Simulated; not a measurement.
# CH5BO at 4 levels of theory: results, times and hardware

CH5BO (SMILES [CH2]B[OH2+]) has 8 atoms, and is taken here with a charge of +1 and with spin multiplicity 2. A run at the CCSD(T)/def2-SVP level (67 basis functions) took 4.5 s, on 1 thread of an Intel Xeon 6975P-C (Granite Rapids). Every run below took under ten seconds.

Neighbour distances include: B–O 1.49 Å, B–C 1.50 Å, O–H 0.98 Å, C–H 1.09 Å. Single points, run with an electronic-structure code. Settings: unrestricted. Hardware for each run: 1 thread of an Intel Xeon 6975P-C (Granite Rapids).

| Method | Basis | Energy (hartree) | Correlation energy (hartree) | Wall time | Notes |
| --- | --- | --- | --- | --- | --- |
| PBE0 | def2-TZVPD (159 functions) | −140.75518 | – | 4.8 s | also forces |
| MP2 | def2-TZVPP (163 functions) | −140.58941 | −0.47479 | 2.1 s | 3 frozen orbitals |
| CCSD(T) | def2-SVP (67 functions) | −140.37495 | −0.42636 | 4.5 s | 3 frozen orbitals |

No ratio to PBE0/def2-TZVPD is drawn for MP2/def2-TZVPP or CCSD(T)/def2-SVP, since the runs differ in settings.

Another geometry was used too. Neighbour distances include: B–O 1.42 Å, B–C 1.50 Å, O–H 0.97 Å, C–H 1.08 Å. Single point, computed with an electronic-structure code. Settings: def2-SVP (67 functions); unrestricted; no search from other starts. r²SCAN-D4 took 1.3 s on 1 thread of an Intel Xeon 6975P-C (Granite Rapids). Result: energy −140.67714 hartree.

The CCSD(T)/def2-SVP run was launched with `dft run input.yaml --threads 1 --pin off --max-ram 2610MiB --events-out events.jsonl --progress --plain --runs-dir runs`.

Times are wall-clock times, each measured once on a shared host, where other jobs can slow it. The times of the program are those of a development build of December 2026. Unless noted, its times include a search for a lower state from other starts. Results belong to these settings; their convergence is not shown here.
